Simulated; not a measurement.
# Cd16Te13Se3: results and run times by method

The system is a periodic cell of composition Cd16Te13Se3. A run at the HSE06 level (128 atoms, 1×1×1 k mesh) finished in 9.6 min, on one NVIDIA GB300 GPU and 8 threads of an Arm Neoverse V2. Every run below took under ten minutes.

Cell: 128 atoms, space group P1, edges of 18.135 Å, angles of 60°, 32.95 Å³ per atom. Single point with forces, populations and analysis of states, run with an electronic-structure code. Settings: plane waves to 420 eV with PAW; a 1×1×1 k mesh; no spin polarisation. HSE06 took 9.6 min on one NVIDIA GB300 GPU and 8 threads of an Arm Neoverse V2. Result: gap 1.48 eV, largest force 0.075 eV/Å.

Starting cell: 128 atoms, space group P1, edges of 18.135 Å, angles of 60°, 32.95 Å³ per atom. Its atoms' positions may differ from those above. Relaxation of the atoms and part of the cell, computed with an electronic-structure code. Further output: populations. Settings: plane waves to 420 eV with PAW; a 1×1×1 shifted k mesh; no spin polarisation. PBEsol took 27 s on one NVIDIA GB300 GPU and 8 threads of an Arm Neoverse V2. Result: relaxed volume 32.95 Å³/atom, gap 1.40 eV.

The HSE06 run was launched with `dft run in.yaml --threads 8 --pin off --max-ram 118750MiB --runs-dir r --events-out ev --progress --plain --backend cuda --devices 0,`.

Times are wall-clock times, each measured once on a shared host, where other jobs can slow it. Other jobs may have used the GPU too. The program was a development build of December 2026, and later builds may differ in speed. Gaps are read on the k mesh, which can miss the band edges. Results belong to these settings; their convergence is not shown here.
